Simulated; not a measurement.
# Timings for CH3GaO: PBE, CCSD(T) and more

CH3GaO has 6 atoms, and is taken here as neutral and with spin multiplicity 1. A run at the CCSD(T)/def2-TZVPP level (152 basis functions) finished in 19 s, on 4 threads of an Arm Neoverse V1. Every run below took under a minute.

Neighbour distances: Ga–O 1.64 Å, Ga–C 1.92 Å, C–H 1.09 Å. The geometry need not be a minimum. Single points, run with an electronic-structure code. Hardware for each run: 4 threads of an Arm Neoverse V1.

| Method | Basis | Energy (hartree) | Correlation energy (hartree) | HOMO–LUMO gap (eV) | Wall time | Notes |
| --- | --- | --- | --- | --- | --- | --- |
| BLYP-D4 | def2-TZVPP (152 functions) | −2040.07967 | – | – | 0.90 s |  |
| PBE-D4 | def2-TZVPP (152 functions) | −2039.60709 | – | – | 0.90 s |  |
| B97M-V | def2-TZVPP (152 functions) | −2039.62905 | – | – | 3.7 s |  |
| r²SCAN-D4 | def2-TZVPP (152 functions) | −2039.95200 | – | – | 2.2 s |  |
| B3LYP-D4 | def2-TZVPP (152 functions) | −2040.08122 | – | – | 1.6 s |  |
| PBE0-D4 | def2-TZVPP (152 functions) | −2039.63762 | – | 6.49 | 1.6 s |  |
| ωB97M-V | def2-TZVPP (152 functions) | −2039.86887 | – | – | 4.7 s |  |
| PBE-QIDH | def2-TZVPP (152 functions) | −2039.28193 | – | – | 2.3 s | 11 frozen orbitals |
| MP2 | def2-QZVPP (293 functions) | −2038.71787 | −0.93768 | – | 11 s | 11 frozen orbitals |
| RPA@PBE | def2-TZVPP (152 functions) | −2038.68657 | −1.01015 | – | 2.9 s | 11 frozen orbitals |
| CCSD(T) | def2-TZVPP (152 functions) | −2038.41954 | −0.68589 | – | 19 s | 11 frozen orbitals |

On like hardware and at like settings, PBE-QIDH/def2-TZVPP took about 0.62 times as long as B97M-V/def2-TZVPP, RPA@PBE/def2-TZVPP about 0.77 times and CCSD(T)/def2-TZVPP about 5.1 times. A ratio under one can come from fewer iterations or a quieter host. No ratio to B97M-V/def2-TZVPP is drawn for MP2/def2-QZVPP, since the runs differ in settings.

The CCSD(T)/def2-TZVPP run was launched with `dft run in.yaml --threads 4 --pin off --events-out ev --progress --plain --max-ram 9574MiB`.

Times are wall-clock times, each measured once on a host shared with other jobs, which makes it rough. The times of the program are those of a development build of December 2026. Unless noted, its times include a search for a lower state from other starts. Results belong to these settings; their convergence is not shown here.
